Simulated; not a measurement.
# How long does CCSD(T) take for CH5NOSeSi?

CH5NOSeSi (SMILES N=C(O)[SiH2][SeH]) has 10 atoms, and is taken here as neutral and with spin multiplicity 1. A run at the CCSD(T)/def2-TZVPP level (253 basis functions) finished in 4.8 min, on 4 threads of an Arm Neoverse V1. Every run below took under five minutes.

Neighbour distances include: Si–Se 2.27 Å, Si–C 1.90 Å, C–O 1.35 Å, C–N 1.26 Å. Single points, run with an electronic-structure code. Hardware for each run: 4 threads of an Arm Neoverse V1.

| Method | Basis | Energy (hartree) | Correlation energy (hartree) | HOMO–LUMO gap (eV) | Dipole (D) | Wall time | Notes |
| --- | --- | --- | --- | --- | --- | --- | --- |
| PBE-D4 | def2-TZVPP (253 functions) | −2861.53802 | – | 4.25 | 2.08 | 3.3 s | also forces |
| r²SCAN-D4 | def2-TZVPP (253 functions) | −2862.10799 | – | 4.72 | 2.13 | 6.5 s | also forces |
| B3LYP-D4 | def2-TZVPP (253 functions) | −2862.30579 | – | 5.90 | 2.07 | 7.0 s | also forces |
| PBE0-D4 | def2-TZVPP (253 functions) | −2861.64344 | – | 6.34 | – | 4.3 s |  |
| ωB97X-V | def2-TZVPP (253 functions) | −2861.90998 | – | 10.81 | – | 11 s |  |
| B2PLYP | def2-TZVPP (253 functions) | −2861.60704 | – | – | – | 8.0 s | 17 frozen orbitals |
| MP2 | def2-QZVPP (480 functions) | −2860.37954 | −1.35010 | – | – | 34 s | 17 frozen orbitals |
| CCSD(T) | def2-TZVPP (253 functions) | −2860.03262 | −1.06716 | – | – | 4.8 min | 17 frozen orbitals |

With matching settings and hardware, r²SCAN-D4/def2-TZVPP took about 2.0 times as long as PBE-D4/def2-TZVPP, and B3LYP-D4/def2-TZVPP about 2.2 times. No ratio to PBE-D4/def2-TZVPP is drawn for the other higher levels, since the runs differ in settings.

The CCSD(T)/def2-TZVPP run was launched with `dft run in.yaml --threads 4 --pin off --events-out ev --progress --plain --max-ram 10444MiB`.

Times are wall-clock times, each measured once on a host shared with other jobs, which makes it rough. The times of the program are those of a development build of December 2026. Unless noted, its times include a search for a lower state from other starts. The results hold for the settings shown, and need not be converged.
